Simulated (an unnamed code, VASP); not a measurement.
MnRh2Ge at 2 levels of theory: results, times and hardware

The system is a crystal of composition MnRh2Ge. A relaxation of cell and atoms at the r²SCAN level (4 atoms, 14×14×14 k mesh) finished in 6.2 min in the unnamed code, on 1 thread of an Arm Neoverse V1.

Starting cell: 4 atoms, space group Fm-3m, edges of 4.296 Å, angles of 60°, 14.02 Å³ per atom. Relaxation of cell and atoms, run with the unnamed code. Further output: populations. Settings: plane waves to 500 eV with PAW; a 14×14×14 k mesh; spin-polarised. r²SCAN took 6.2 min on 1 thread of an Arm Neoverse V1. Result: relaxed volume 13.75 Å³/atom, no gap, net moment 5.02 μB.

The cell is the same as at the start above. Single point with populations and fields on a grid, run with VASP 6.6.1. Settings: plane waves to 500 eV with PAW (Ge_d, Mn_pv, Rh_pv); a 6×6×6 k mesh; spin-polarised; PBE. Result: no gap, pressure 0.1 GPa, net moment 4.71 μB.

The r²SCAN run was launched with:
    dft run input.yaml --threads 1 --pin off --max-ram 2560MiB --backend cpu --events-out ev --progress --plain --runs-dir out

Times are wall-clock times, each measured once on a shared host, where other jobs can slow it. The times of the unnamed code are those of a development build of December 2026. With spin, its times can include a search for a lower state. Some runs may not have reached the lowest state. The results hold for the settings shown, and need not be converged.
